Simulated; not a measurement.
# C2H8SiSn: results and run times by method

C2H8SiSn has 12 atoms, and is taken here as neutral and with spin multiplicity 1. A run at the CCSD(T)/def2-TZVPP level (266 basis functions) needed 3.0 min, on 4 threads of an Arm Neoverse V2.

Neighbour distances include: Sn–Si 2.86 Å, Sn–C 2.17 Å, Si–C 1.89 Å, Sn–H 1.71 Å. Single points, computed with an electronic-structure code. Settings: core potential. Each one ran with 4 threads of an Arm Neoverse V2.

| Method | Basis | Energy (hartree) | Correlation energy (hartree) | HOMO–LUMO gap (eV) | Dipole (D) | Wall time | Notes |
| --- | --- | --- | --- | --- | --- | --- | --- |
| PBE-D4 | def2-TZVPP (266 functions) | −584.56574 | – | 5.18 | 0.56 | 2.5 s | also forces |
| r²SCAN-D4 | def2-TZVPP (266 functions) | −584.83703 | – | 5.72 | 0.59 | 4.7 s | also forces |
| B3LYP-D4 | def2-TZVPP (266 functions) | −584.94873 | – | 6.59 | 0.54 | 4.7 s | also forces |
| PBE0-D4 | def2-TZVPP (266 functions) | −584.62313 | – | 7.00 | – | 2.9 s |  |
| ωB97X-V | def2-TZVPP (266 functions) | −584.74841 | – | 11.00 | – | 8.0 s |  |
| B2PLYP | def2-TZVPP (266 functions) | −584.41813 | – | – | – | 5.5 s | 11 frozen orbitals |
| MP2 | def2-QZVPP (506 functions) | −583.75361 | −1.05305 | – | – | 21 s | 11 frozen orbitals |
| CCSD(T) | def2-TZVPP (266 functions) | −583.56660 | −0.88055 | – | – | 3.0 min | 11 frozen orbitals |

With matching settings and hardware, r²SCAN-D4/def2-TZVPP took about 1.9 times as long as PBE-D4/def2-TZVPP, and B3LYP-D4/def2-TZVPP about 1.9 times. No ratio to PBE-D4/def2-TZVPP is drawn for the other higher levels, since the runs differ in settings.

The CCSD(T)/def2-TZVPP run was launched with `dft run in.yaml --threads 4 --pin off --events-out ev --progress --plain --max-ram 10444MiB`.

Times are wall-clock times, each measured once on a shared host, where other jobs can slow it. The times of the program are those of a development build of December 2026. Unless noted, its times include a search for a lower state from other starts. Results belong to these settings; their convergence is not shown here.
